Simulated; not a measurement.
# CHClF2Si at 2 levels of theory: results, times and hardware

CHClF2Si (SMILES F[Si]C(F)Cl) has 6 atoms, and is taken here as neutral and with spin multiplicity 1. A run at the r²SCAN-D4/def2-SVP level (83 basis functions) needed 2.0 s, on 1 thread of an Arm Neoverse V2. Every run below took under ten seconds.

Neighbour distances include: C–Cl 1.80 Å, Si–F 1.62 Å, Si–C 1.97 Å, C–F 1.36 Å. Single points, run with an electronic-structure code. Each run used 1 thread of an Arm Neoverse V2.
- r²SCAN-D4 (def2-SVP, 83 functions; no search from other starts): 2.0 s; energy −987.49243 hartree
- HF (STO-3G, 34 functions): 0.16 s; energy −974.22618 hartree

No cost ratio is given, since the runs differ in settings.

The r²SCAN-D4/def2-SVP run was launched with `dft run input.yaml --threads 1 --pin off --max-ram 2610MiB --events-out events.jsonl --progress --plain --runs-dir runs`.

Times are wall-clock times, each measured once on a host shared with other jobs, which makes it rough. The program was a development build of December 2026, and later builds may differ in speed. Unless noted, its times include a search for a lower state from other starts. The results hold for the settings shown, and need not be converged.
